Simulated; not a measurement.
# The cost of calculations on C5H8Cl2O

C5H8Cl2O (SMILES CCC(C=O)C(Cl)Cl) has 16 atoms, and is taken here as neutral and with spin multiplicity 1. A run at the CCSD(T)/def2-SVP level (160 basis functions) took 41 s, on 4 threads of an Arm Neoverse V2. Every run below took under a minute.

Neighbour distances: C–Cl 1.80 Å, C–O 1.20 Å, C–C 1.53 to 1.54 Å, C–H 1.09 to 1.12 Å. Single points, run with an electronic-structure code. Hardware for each run: 4 threads of an Arm Neoverse V2.
- MP2 (def2-TZVPP, 382 functions; 16 frozen orbitals): 11 s; energy −1189.42800 hartree, correlation energy −1.45660 hartree
- CCSD(T) (def2-SVP, 160 functions; 16 frozen orbitals): 41 s; energy −1188.61276 hartree, correlation energy −1.26191 hartree

No cost ratio is given, since the runs differ in settings.

Another geometry was used too. Neighbour distances: C–Cl 1.77 to 1.78 Å, C–O 1.20 Å, C–C 1.52 to 1.54 Å, C–H 1.09 to 1.10 Å. Single point, run with an electronic-structure code. Settings: def2-SVP (160 functions); no search from other starts. r²SCAN-D4 took 2.0 s on 4 threads of an Arm Neoverse V2. Result: energy −1190.25751 hartree.

The CCSD(T)/def2-SVP run was launched with `dft run input.yaml --threads 4 --pin off --max-ram 7830MiB --events-out events.jsonl --progress --plain --runs-dir runs`.

Times are wall-clock times, each measured once on a shared host, where other jobs can slow it. The times of the program are those of a development build of December 2026. Unless noted, its times include a search for a lower state from other starts. The results hold for the settings shown, and need not be converged.
